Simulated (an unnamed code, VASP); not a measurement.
# What r²SCAN cost for NaB4

The system is a crystal of composition NaB4. A run at the r²SCAN level (5 atoms, 10×10×10 k mesh) finished in 15 s in the unnamed code, on 1 thread of an Arm Neoverse V1.

Starting cell: 5 atoms, space group I4/mmm, edges of 4.623 Å, angles of 141.3°, 141.3° and 55.9°, 7.68 Å³ per atom. Relaxation of cell and atoms, run with VASP 6.6.1. Settings: plane waves to 600 eV with PAW (B, Na_pv); an 18×18×18 k mesh; no spin polarisation; PBE. Result: relaxed volume 7.68 Å³/atom, no gap.

Another cell: 5 atoms, space group I4/mmm, edges of 4.607, 4.607 and 3.073 Å, angles of 70.5°, 70.5° and 39°, 7.67 Å³ per atom. Single point with forces and stress, computed with the unnamed code. Settings: plane waves to 500 eV with PAW; a 10×10×10 k mesh; no spin polarisation. r²SCAN took 15 s on 1 thread of an Arm Neoverse V1. Result: no gap, pressure −1.5 GPa, largest force 0.022 eV/Å.

The r²SCAN run was launched with `dft run input.yaml --threads 1 --pin off --max-ram 2560MiB --backend cpu --events-out ev --progress --plain --runs-dir out`.

Times are wall-clock times, each measured once on a host shared with other jobs, which makes it rough. The times of the unnamed code are those of a development build of December 2026. Results belong to these settings; their convergence is not shown here.
